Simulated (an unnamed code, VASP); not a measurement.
# BePtTe3: PBEsol and r²SCAN

The system is a crystal of composition BePtTe3. A relaxation of cell and atoms at the r²SCAN+rVV10 level (10 atoms, 4×4×6 k mesh) took 4.9 min in the unnamed code, on 4 threads of an Arm Neoverse V1.

Starting cell: 10 atoms, space group Cmmm, edges of 13.032, 13.032 and 3.598 Å, angles of 90°, 90° and 154.5°, 26.31 Å³ per atom. Relaxation of cell and atoms, run with the unnamed code. Settings: plane waves to 500 eV with PAW; a 4×4×6 k mesh; no spin polarisation. r²SCAN+rVV10 took 4.9 min on 4 threads of an Arm Neoverse V1. Result: relaxed volume 27.37 Å³/atom, no gap.

The cell is the same as at the start above. Single point with forces and stress, computed with VASP 6.6.1. Settings: plane waves to 600 eV with PAW (Be, Pt, Te); a 4×4×4 k mesh; no spin polarisation; PBEsol. Result: no gap, pressure 0.1 GPa, largest force 0.037 eV/Å.

The r²SCAN+rVV10 run was launched with `dft run input.yaml --threads 4 --pin off --max-ram 4608MiB --backend cpu --events-out ev --progress --plain --runs-dir out`.

Times are wall-clock times, each measured once on a host shared with other jobs, which makes it rough. The times of the unnamed code are those of a development build of December 2026. The results hold for the settings shown, and need not be converged.
